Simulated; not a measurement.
# What ωB97X and B2GP-PLYP cost for CH7BGe

CH7BGe (SMILES [BH2][GeH2][CH3]) has 10 atoms, and is taken here as neutral and with spin multiplicity 3, which need not be its ground state. A run at the B2GP-PLYP/aug-pcseg-2 level (312 basis functions) took 64 s, on 2 threads of an Intel Xeon 6975P-C (Granite Rapids).

Neighbour distances include: Ge–C 1.96 Å, B–Ge 2.06 Å, Ge–H 1.55 Å, C–H 1.09 Å. Single points with forces, run with an electronic-structure code. Each one ran with 2 threads of an Intel Xeon 6975P-C (Granite Rapids).
- ωB97X (aug-cc-pVDZ, 145 functions; restricted open-shell; density fitting): 96 s; energy −2143.99671 hartree, dipole 2.80 D
- B2GP-PLYP (aug-pcseg-2, 312 functions; 11 frozen orbitals; unrestricted): 64 s; energy −2143.43189 hartree

No ratio is drawn from the two times, since the runs differ in settings.

The B2GP-PLYP/aug-pcseg-2 run was launched with `dft run in.yaml --threads 2 --pin off --events-out ev --progress --plain --max-ram 4352MiB`.

Each time is the wall time of a single run on a shared host, where other jobs can slow it. The times of the program are those of a development build of December 2026. Unless noted, its times include a search for a lower state from other starts. The results hold for the settings shown, and need not be converged.
